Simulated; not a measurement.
# How long does CCSD(T) take for CH6O2Si?

CH6O2Si (SMILES O=CO.[SiH4]) has 10 atoms, and is taken here as neutral and with spin multiplicity 1. A run at the CCSD(T)/def2-TZVPPD level (267 basis functions) took 2.3 min, on 4 threads of an Arm Neoverse V1. Every run below took under five minutes.

Neighbour distances: C–O 1.20 to 1.33 Å, Si–H 1.48 to 1.49 Å, O–H 0.97 Å, C–H 1.10 Å. No bond of normal length joins SiH4 and CH2O2, which come within 1.93 Å. Single points, run with an electronic-structure code. Each one ran with 4 threads of an Arm Neoverse V1.

| Method | Basis | Energy (hartree) | Correlation energy (hartree) | Wall time | Notes |
| --- | --- | --- | --- | --- | --- |
| BLYP-D4 | def2-TZVPPD (267 functions) | −481.70647 | – | 2.3 s |  |
| PBE-D4 | def2-TZVPPD (267 functions) | −481.37794 | – | 2.0 s |  |
| B97M-V | def2-TZVPPD (267 functions) | −481.61767 | – | 8.0 s |  |
| r²SCAN-D4 | def2-TZVPPD (267 functions) | −481.61269 | – | 3.9 s |  |
| HF | STO-3G (30 functions) | −474.12170 | – | 0.10 s |  |
| B3LYP-D4 | def2-TZVPPD (267 functions) | −481.77842 | – | 2.8 s |  |
| HSE06-D4 | def2-TZVPPD (267 functions) | −481.39046 | – | 2.9 s |  |
| ωB97M-V | def2-TZVPPD (267 functions) | −481.64236 | – | 8.0 s |  |
| B2PLYP | def2-TZVPPD (267 functions) | −481.48523 | – | 5.5 s | 8 frozen orbitals |
| MP2 | def2-QZVPPD (469 functions) | −480.96047 | −0.83314 | 18 s | 8 frozen orbitals |
| CCSD(T) | def2-TZVPPD (267 functions) | −480.95328 | −0.84314 | 2.3 min | 8 frozen orbitals |

At the same numerical settings on the same kind of machine, ωB97M-V/def2-TZVPPD took about 4.0 times as long as PBE-D4/def2-TZVPPD, B2PLYP/def2-TZVPPD about 2.7 times and CCSD(T)/def2-TZVPPD about 70 times. No ratio to PBE-D4/def2-TZVPPD is drawn for MP2/def2-QZVPPD, since the runs differ in settings.

The CCSD(T)/def2-TZVPPD run was launched with `dft run in.yaml --threads 4 --pin off --events-out ev --progress --plain --max-ram 9574MiB`.

Each time is the wall time of a single run on a host shared with other jobs, which makes it rough. The program was a development build of December 2026, and later builds may differ in speed. Unless noted, its times include a search for a lower state from other starts. The results hold for the settings shown, and need not be converged.
